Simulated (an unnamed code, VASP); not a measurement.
# Timings for Cd10S10: PBE, HSE06 and more

The system is a slab of composition Cd10S10. A run at the HSE06 level (20 atoms, 4×3×1 k mesh) needed 37 s in the unnamed code, on one NVIDIA GB300 GPU and 8 threads of an Arm Neoverse V2.

Starting cell: 20 atoms, edges of 4.141, 6.748 and 29.542 Å, angles of 90°. Relaxation of the atoms, run with the unnamed code. Settings: plane waves to 500 eV with PAW (an earlier set); a 5×4×1 k mesh; no spin polarisation. r²SCAN+rVV10 took 31 s on one NVIDIA H100 GPU and 2 threads of an AMD EPYC 7R13 (Zen 3). Result: gap 1.69 eV.

Another structure of this composition: 20 atoms, edges of 4.119, 5.824 and 31.533 Å, angles of 90°. Single point with forces, populations and analysis of states, computed with the unnamed code. Settings: plane waves to 420 eV with PAW; a 4×3×1 k mesh; no spin polarisation. HSE06 took 37 s on one NVIDIA GB300 GPU and 8 threads of an Arm Neoverse V2. Result: gap 2.36 eV, largest force 0.177 eV/Å.

Another structure of this composition: 20 atoms, edges of 4.143, 6.751 and 29.547 Å, angles of 90°. Single point with forces, stress and fields on a grid, run with VASP 6.6.1. Settings: plane waves to 400 eV with PAW (Cd, S); a 6×4×1 k mesh; no spin polarisation; PBE-D3(BJ) with 1 MPI rank on an AMD EPYC (Zen 5). Result: gap 1.34 eV, largest force 0.060 eV/Å.

The HSE06 run was launched with `dft run in.yaml --threads 8 --pin off --max-ram 118750MiB --runs-dir r --events-out ev --progress --plain --backend cuda --devices 0,`.

Times are wall-clock times, each measured once on a host shared with other jobs, which makes it rough. Other jobs may have used the GPU too. The unnamed code was a development build of December 2026, and later builds may differ in speed. Gaps lie between the cell's highest filled and lowest empty level on the k mesh. Results belong to these settings; their convergence is not shown here.
